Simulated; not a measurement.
What HF and B3LYP cost for WH5OF2

WH5OF2 has 9 atoms, and is taken here as neutral and with spin multiplicity 2. A geometry optimisation at the B3LYP/def2-SVP level (99 basis functions) needed 2.0 min, on 4 threads of an Arm Neoverse V1.

Neighbour distances at the start: W–F 1.88 Å, W–O 1.88 Å, W–H 1.67 to 1.69 Å, O–H 0.97 Å. No bond of normal length joins WH5OF and F, which come within 2.34 Å. Geometry optimisation, computed with an electronic-structure code. Settings: def2-SVP (99 functions); unrestricted; core potential. B3LYP took 2.0 min on 4 threads of an Arm Neoverse V1. Result: energy −344.87132 hartree, dipole 2.91 D.

Neighbour distances at the start: W–F 1.88 Å, W–O 1.87 Å, W–H 1.65 to 1.68 Å, O–H 0.95 Å. No bond of normal length joins WH5OF and F, which come within 2.35 Å. Geometry optimisation, run with an electronic-structure code. Settings: def2-SVP (99 functions); unrestricted; core potential. HF took 28 s on 2 threads of an Arm Neoverse V1. Result: energy −342.68532 hartree, dipole 3.18 D.

The B3LYP run was launched with:
    dft run input.yaml --threads 4 --pin off --max-ram 5120MiB --backend cpu --events-out ev --progress --plain --runs-dir out

Times are wall-clock times, each measured once on a host shared with other jobs, which makes it rough. The times of the program are those of a development build of December 2026. Unless noted, its times include a search for a lower state from other starts. Results belong to these settings; their convergence is not shown here.
